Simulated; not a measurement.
The cost of calculations on SrPd2Si2

The system is a crystal of composition SrPd2Si2. A run at the r²SCAN level (10 atoms, 8×8×4 k mesh) needed 2.1 min, on 1 thread of an Intel Xeon Platinum 8259CL (Cascade Lake). Every run below took under five minutes.

Cell: 10 atoms, space group P4/nmm, edges of 4.316, 4.316 and 10.113 Å, angles of 90°, 18.84 Å³ per atom. Single points with forces and stress, run with an electronic-structure code. Settings: no spin polarisation. Each run used 1 thread of an Intel Xeon Platinum 8259CL (Cascade Lake).

Method  Basis        k mesh  Gap (eV)  Pressure (GPa)  Largest force (eV/Å)  Wall time
PBE     PAW, 420 eV  6×6×2   none      0.0             0.101                 26 s
r²SCAN  PAW, 500 eV  8×8×4   none      −1.9            0.142                 2.1 min

No cost ratio is given, since the runs differ in settings.

The r²SCAN run was launched with:
    dft run input.yaml --threads 1 --pin off --max-ram 2560MiB --backend cpu --events-out ev --progress --plain --runs-dir out

Times are wall-clock times, each measured once on a shared host, where other jobs can slow it. The program was a development build of December 2026, and later builds may differ in speed. The results hold for the settings shown, and need not be converged.
